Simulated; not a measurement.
# The cost of calculations on ZnSn2N2

The system is a crystal of composition ZnSn2N2. A run at the r²SCAN level (5 atoms, 6×6×10 k mesh) needed 18 s, on 1 thread of an Intel Xeon 6975P-C (Granite Rapids). Every run below took under five minutes.

Starting cell: 5 atoms, space group Cmmm, edges of 7.007, 7.007 and 3.477 Å, angles of 90°, 90° and 131.5°, 25.59 Å³ per atom. Relaxation of cell and atoms, run with an electronic-structure code. Settings: plane waves to 420 eV with PAW; a 6×6×10 k mesh; no spin polarisation. PBE took 1.8 min on 1 thread of an Intel Xeon 6975P-C (Granite Rapids). Result: relaxed volume 24.52 Å³/atom, no gap.

Another cell: 5 atoms, space group Cmmm, edges of 7.107, 7.107 and 3.028 Å, angles of 90°, 90° and 126.7°, 24.52 Å³ per atom. Single point with forces and stress, run with an electronic-structure code. Settings: plane waves to 500 eV with PAW; a 6×6×10 k mesh; no spin polarisation. r²SCAN took 18 s on 1 thread of an Intel Xeon 6975P-C (Granite Rapids). Result: no gap, pressure −2.1 GPa, largest force 1.248 eV/Å.

The forces show that the atoms are well away from equilibrium.

The r²SCAN run was launched with `dft run input.yaml --threads 1 --pin off --max-ram 2560MiB --backend cpu --events-out ev --progress --plain --runs-dir out`.

Times are wall-clock times, each measured once on a shared host, where other jobs can slow it. The times of the program are those of a development build of December 2026. The results hold for the settings shown, and need not be converged.
